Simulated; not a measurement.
# What HF and r²SCAN cost for CuSiPF

CuSiPF has 4 atoms, and is taken here as neutral and with spin multiplicity 2. A run at the r²SCAN-D4/def2-SVP level (81 basis functions) finished in 6.3 s, on 1 thread of an Intel Xeon at 2.7 GHz.

Neighbour distances: Cu–P 2.18 Å, Si–P 2.12 Å, Si–F 1.63 Å. Single points, run with an electronic-structure code. Settings: unrestricted. Hardware for each run: 1 thread of an Intel Xeon at 2.7 GHz.

| Method | Basis | Energy (hartree) | Wall time | Notes |
| --- | --- | --- | --- | --- |
| r²SCAN-D4 | def2-SVP (81 functions) | −2370.59335 | 6.3 s | no search from other starts |
| HF | STO-3G (41 functions) | −2341.03163 | 34 s |  |

No cost ratio is given, since the runs differ in settings. ⟨S²⟩ of the unrestricted determinant reaches 2.19, against 0.75 for a pure spin state.

The r²SCAN-D4/def2-SVP run was launched with `dft run input.yaml --threads 1 --pin off --max-ram 2610MiB --events-out events.jsonl --progress --plain --runs-dir runs`.

Each time is the wall time of a single run on a host shared with other jobs, which makes it rough. The times of the program are those of a development build of December 2026. Unless noted, its times include a search for a lower state from other starts. Results belong to these settings; their convergence is not shown here.
